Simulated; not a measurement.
# Timings for CH5BTe: PBE, CCSD(T) and more

CH5BTe has 8 atoms, and is taken here as neutral and with spin multiplicity 1. A run at the CCSD(T)/def2-TZVPP level (182 basis functions) needed 50 s, on 2 threads of an Intel Xeon Platinum 8488C (Sapphire Rapids).

Neighbour distances: C–Te 1.93 Å, B–Te 2.24 Å, C–H 1.08 Å, B–H 1.20 to 1.21 Å. Single points, computed with an electronic-structure code. Settings: def2-TZVPP (182 functions); core potential. Hardware for each run: 2 threads of an Intel Xeon Platinum 8488C (Sapphire Rapids).
- PBE-D4: 1.6 s; energy −333.83753 hartree
- r²SCAN-D4: 2.3 s; energy −334.00095 hartree
- B3LYP-D4: 2.0 s; energy −334.04998 hartree
- PBE0-D4: 2.1 s; energy −333.86333 hartree, HOMO–LUMO gap 4.06 eV
- ωB97M-V: 5.5 s; energy −333.85787 hartree
- CCSD(T) (6 frozen orbitals): 50 s; energy −333.20283 hartree, correlation energy −0.80618 hartree

With matching settings and hardware, r²SCAN-D4 took about 1.5 times as long as PBE-D4, ωB97M-V about 3.6 times and CCSD(T) about 32 times.

The CCSD(T) run was launched with `dft run in.yaml --threads 2 --pin off --events-out ev --progress --plain --max-ram 4352MiB`.

Each time is the wall time of a single run on a shared host, where other jobs can slow it. The times of the program are those of a development build of December 2026. Unless noted, its times include a search for a lower state from other starts. Results belong to these settings; their convergence is not shown here.
